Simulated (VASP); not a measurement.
# Pt19Ni at 2 levels of theory: results, times and hardware

The system is a slab of composition Pt19Ni. A run at the r²SCAN+rVV10 level (20 atoms, 6×6×1 k mesh) took 3.9 h in VASP, with 1 MPI rank on an Intel Xeon (Emerald Rapids).

Cell: 20 atoms, edges of 5.541, 5.541 and 21.048 Å, angles of 90°, 90° and 120°. Single point with forces, stress and populations, computed with VASP 6.6.1. Settings: plane waves to 520 eV with PAW (Ni, Pt); a 6×6×1 k mesh; spin-polarised. PBEsol took 1.9 h with 1 MPI rank on an Intel Xeon. Result: no gap, largest force 0.043 eV/Å.

Another structure of this composition: 20 atoms, edges of 5.550, 5.550 and 21.064 Å, angles of 90°, 90° and 120°. Single point with forces, stress and populations, run with VASP 6.6.1. Settings: plane waves to 580 eV with PAW (Ni, Pt); a 6×6×1 k mesh; spin-polarised. r²SCAN+rVV10 took 3.9 h with 1 MPI rank on an Intel Xeon (Emerald Rapids). Result: no gap, largest force 0.312 eV/Å, net moment 0.01 μB.

The time of r²SCAN+rVV10 includes a first step with PBE, which took 93 min.

Each step of the r²SCAN+rVV10 run was launched with `mpirun -np 1 vasp_std > vasp.out`.

Each time is the wall time of a single run on a shared host, where other jobs can slow it. The results hold for the settings shown, and need not be converged.
